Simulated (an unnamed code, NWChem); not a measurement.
# The cost of calculations on MoNH2S2F

MoNH2S2F (SMILES [NH2][Mo]([F])(=[S])=[S]) has 7 atoms, and is taken here as neutral and with spin multiplicity 1. A run at the CCSD(T)/def2-TZVPP level (230 basis functions) took 55 s in the unnamed code, on 4 threads of an Intel Xeon 6975P-C (Granite Rapids).

Neighbour distances: Mo–S 2.10 Å, Mo–F 1.85 Å, Mo–N 1.90 Å, N–H 1.01 Å. Single points, run with the unnamed code. Settings: core potential. Hardware for each run: 4 threads of an Intel Xeon 6975P-C (Granite Rapids).

| Method | Basis | Energy (hartree) | Correlation energy (hartree) | HOMO–LUMO gap (eV) | Dipole (D) | Wall time | Notes |
| --- | --- | --- | --- | --- | --- | --- | --- |
| BLYP-D4 | def2-TZVPP (230 functions) | −1020.67120 | – | 2.41 | – | 1.2 s |  |
| revPBE-D4 | def2-TZVPP (230 functions) | −1020.57682 | – | 2.44 | – | 1.3 s |  |
| B97M-V | def2-TZVPP (230 functions) | −1020.43411 | – | 2.79 | – | 3.9 s |  |
| r²SCAN-D4 | def2-TZVPP (230 functions) | −1020.60427 | – | 2.69 | 3.49 | 2.9 s | also forces |
| HSE06-D4 | def2-TZVPP (230 functions) | −1020.20204 | – | 3.41 | – | 2.1 s |  |
| PBE0-D4 | def2-TZVPP (230 functions) | −1020.22336 | – | 4.17 | – | 1.9 s |  |
| r²SCANh-D4 | def2-TZVPP (230 functions) | −1020.55743 | – | 3.34 | – | 3.1 s |  |
| PBE-QIDH | def2-TZVPP (230 functions) | −1019.96875 | – | – | – | 3.9 s | 12 frozen orbitals |
| MP2 | def2-QZVPP (395 functions) | −1019.42400 | −1.56163 | – | – | 14 s | 12 frozen orbitals |
| RPA@PBE | def2-TZVPP (230 functions) | −1019.81189 | −2.06807 | – | – | 3.0 s | 12 frozen orbitals |
| CCSD(T) | def2-TZVPP (230 functions) | −1019.29581 | −1.46791 | – | – | 55 s | 12 frozen orbitals |

With matching settings and hardware, PBE-QIDH/def2-TZVPP took about 3.1 times as long as BLYP-D4/def2-TZVPP, RPA@PBE/def2-TZVPP about 2.4 times and CCSD(T)/def2-TZVPP about 44 times. No ratio to BLYP-D4/def2-TZVPP is drawn for r²SCAN-D4/def2-TZVPP or MP2/def2-QZVPP, since the runs differ in settings.

Neighbour distances: Mo–S 2.10 Å, Mo–F 1.85 Å, Mo–N 1.90 Å, N–H 1.01 Å. Single points, run with NWChem 7.3.0. Each run used 1 thread of an Intel Xeon 6975P-C (Granite Rapids).

| Method | Basis | Energy (hartree) | Correlation energy (hartree) | HOMO–LUMO gap (eV) | Dipole (D) | Notes |
| --- | --- | --- | --- | --- | --- | --- |
| HF | 3-21G (84 functions) | −4901.93780 | – | 8.91 | 4.14 | also forces |
| B3LYP | def2-SVP (105 functions) | −1020.23052 | – | 3.82 | 3.56 | core potential; also forces |
| CCSD(T) | 3-21G (84 functions) | −4902.63562 | −0.69782 | – | – | 26 frozen orbitals |

No ratio to HF/3-21G is drawn for B3LYP/def2-SVP or CCSD(T)/3-21G, since the runs differ in settings.

The CCSD(T)/def2-TZVPP run was launched with `dft run in.yaml --threads 4 --pin off --events-out ev --progress --plain --max-ram 10444MiB`.

Times are wall-clock times, each measured once on a host shared with other jobs, which makes it rough. The unnamed code was a development build of December 2026, and later builds may differ in speed. Unless noted, its times include a search for a lower state from other starts. The results hold for the settings shown, and need not be converged.
